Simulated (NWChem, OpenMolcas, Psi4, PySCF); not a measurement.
C2H4Si at 13 levels of theory: results, times and hardware

C2H4Si has 7 atoms, and is taken here with a charge of +1 and with spin multiplicity 2. A run at the CCSD(T)/6-311+G** level (98 basis functions) needed 90 s in Psi4, on 1 thread of an Intel Xeon Platinum 8375C (Ice Lake).

Neighbour distances: Si–C 1.82 Å, C–C 1.21 Å, Si–H 1.48 Å, C–H 1.07 Å. Single points, run with Psi4 1.11. Settings: 6-311+G** (98 functions); unrestricted.

Method      Energy (hartree)  Correlation energy (hartree)  Wall time  Hardware                                               Notes
PBE         −367.41668        –                             54 s       1 thread, Intel Xeon Platinum 8375C (Ice Lake)         also forces
r²SCAN      −367.59669        –                             97 s       1 thread, AMD EPYC 9R45 (Zen 5)                        also forces
HF          −366.61131        –                             4.8 s      1 thread, Intel Xeon 6975P-C (Granite Rapids)
HSE06       −367.46947        –                             2.6 min    1 thread, AMD EPYC 7R43 (Zen 3)                        also forces
PBE0        −367.44579        –                             42 s       1 thread, AMD EPYC 9R45 (Zen 5)                        also forces
ωB97M-V     −367.60556        –                             8.7 min    1 thread, Intel Xeon Platinum 8488C (Sapphire Rapids)
DSD-PBEP86  −367.20005        –                             64 s       1 thread, Intel Xeon Platinum 8259CL (Cascade Lake)    7 frozen orbitals; density fitting for correlation
MP2         −366.92485        −0.31354                      7.2 s      1 thread, Intel Xeon 6975P-C (Granite Rapids)          7 frozen orbitals
MP3         −366.96182        −0.35051                      34 s       1 thread, Intel Xeon Platinum 8259CL (Cascade Lake)    7 frozen orbitals
CCSD        −366.97111        −0.35979                      76 s       1 thread, Intel Xeon 6975P-C (Granite Rapids)          7 frozen orbitals
CCSD(T)     −366.98429        −0.37298                      90 s       1 thread, Intel Xeon Platinum 8375C (Ice Lake)         7 frozen orbitals

At the same numerical settings on the same kind of machine, PBE0 took about 0.43 times as long as r²SCAN. A ratio under one can come from fewer iterations or a quieter host. No ratio to r²SCAN is drawn for the other higher levels, since the runs differ in hardware or settings. MP2 gives 84 % of the correlation energy of CCSD(T).

The geometry is the same as above. Single points, computed with PySCF 2.14.0. Settings: 6-311+G** (98 functions); unrestricted. Each one ran with 1 thread of an Arm Neoverse V2.

Method   Energy (hartree)  Correlation energy (hartree)  Notes
PBE      −367.41668        –
r²SCAN   −367.59680        –
PBE0     −367.44579        –
B2PLYP   −367.45918        –                             7 frozen orbitals
CCSD(T)  −366.98429        −0.37298                      7 frozen orbitals

The geometry is the same as above. Single points, computed with NWChem 7.3.0. Settings: 6-311+G** (98 functions); unrestricted.

Method  Energy (hartree)  Correlation energy (hartree)  Hardware                                               Notes
PBE     −367.41668        –                             1 thread, Intel Xeon Platinum 8488C (Sapphire Rapids)
r²SCAN  −367.59679        –                             1 thread, Intel Xeon Platinum 8488C (Sapphire Rapids)
M06-2X  −367.60614        –                             1 thread, Intel Xeon 6975P-C (Granite Rapids)
B2PLYP  −367.45918        –                             1 thread, Intel Xeon 6975P-C (Granite Rapids)          7 frozen orbitals
MP2     −366.92485        −0.31354                      1 thread, AMD EPYC 9R14 (Zen 4)                        7 frozen orbitals

The geometry is the same as above. Single points, computed with OpenMolcas 26.06. Settings: 6-311+G** (98 functions); unrestricted. Each run used 1 thread of an Intel Xeon Platinum 8259CL (Cascade Lake).

Method  Energy (hartree)
PBE     −367.41652
r²SCAN  −367.59681
PBE0    −367.44579

The CCSD(T) (Psi4) run was launched with:
    psi4 -n 1 c2h4si.inp c2h4si.out

Each time is the wall time of a single run on a host shared with other jobs, which makes it rough. The results hold for the settings shown, and need not be converged.
